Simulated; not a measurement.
# What PBE and B2PLYP cost for MgPH2

MgPH2 has 4 atoms, and is taken here as neutral and with spin multiplicity 2. A run at the B2PLYP/def2-QZVPP level (193 basis functions) finished in 2.4 min, on 1 thread of an Arm Neoverse V2. Every run below took under five minutes.

Neighbour distances: Mg–P 2.69 Å, P–H 1.42 Å, Mg–H 1.80 Å. Single points, computed with an electronic-structure code. Settings: def2-QZVPP (193 functions); unrestricted. Each run used 1 thread of an Arm Neoverse V2.

| Method | Energy (hartree) | Wall time | Notes |
| --- | --- | --- | --- |
| BLYP | −542.54038 | 80 s |  |
| PBE | −542.24954 | 75 s |  |
| B97M-V | −542.40033 | 2.9 min |  |
| r²SCAN | −542.48254 | 2.5 min |  |
| HF | −541.44734 | 26 s |  |
| B3LYP | −542.57729 | 94 s |  |
| PBE0 | −542.29582 | 82 s |  |
| ωB97M-V | −542.47838 | 2.6 min |  |
| B2PLYP | −542.28995 | 2.4 min | 10 frozen orbitals |

No ratio to PBE is drawn for the higher levels, because of searches for a lower state. ⟨S²⟩ of the unrestricted determinant reaches 1.78, against 0.75 for a pure spin state.

The B2PLYP run was launched with `dft run in.yaml --threads 1 --pin off --events-out ev --progress --plain --max-ram 2393MiB`.

Each time is the wall time of a single run on a host shared with other jobs, which makes it rough. The program was a development build of December 2026, and later builds may differ in speed. Unless noted, its times include a search for a lower state from other starts. Results belong to these settings; their convergence is not shown here.
